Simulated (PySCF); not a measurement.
# Timings for C5H8O3S: WP04 and PBE0

C5H8O3S (SMILES O=S(=O)(O)C1=CCCC1) has 17 atoms, and is taken here as neutral and with spin multiplicity 1. An NMR calculation at the PBE0/pcSseg-1 level (200 basis functions) took 38 s in PySCF, on 1 thread of an Arm Neoverse V1. Every run below took under a minute.

Neighbour distances include: S–O 1.42 to 1.62 Å, C–S 1.76 Å, C–C 1.32 to 1.54 Å, O–H 0.96 Å. NMR calculations, computed with PySCF 2.14.0 (with in-house routines). Settings: density fitting. Hardware for each run: 1 thread of an Arm Neoverse V1.

| Method | Basis | Mean C shielding (ppm) | Mean H shielding (ppm) | HOMO–LUMO gap (eV) | Wall time | Notes |
| --- | --- | --- | --- | --- | --- | --- |
| PBE0 | pcSseg-1 (200 functions) | 108.2 | 28.39 | 7.09 | 38 s | also field gradients |
| WP04 | IGLO-II (259 functions) | 98.7 | 29.21 | 6.06 | 47 s |  |

No ratio is drawn from the two times, since the runs differ in settings.

Each time is the wall time of a single run on a host shared with other jobs, which makes it rough. The results hold for the settings shown, and need not be converged.
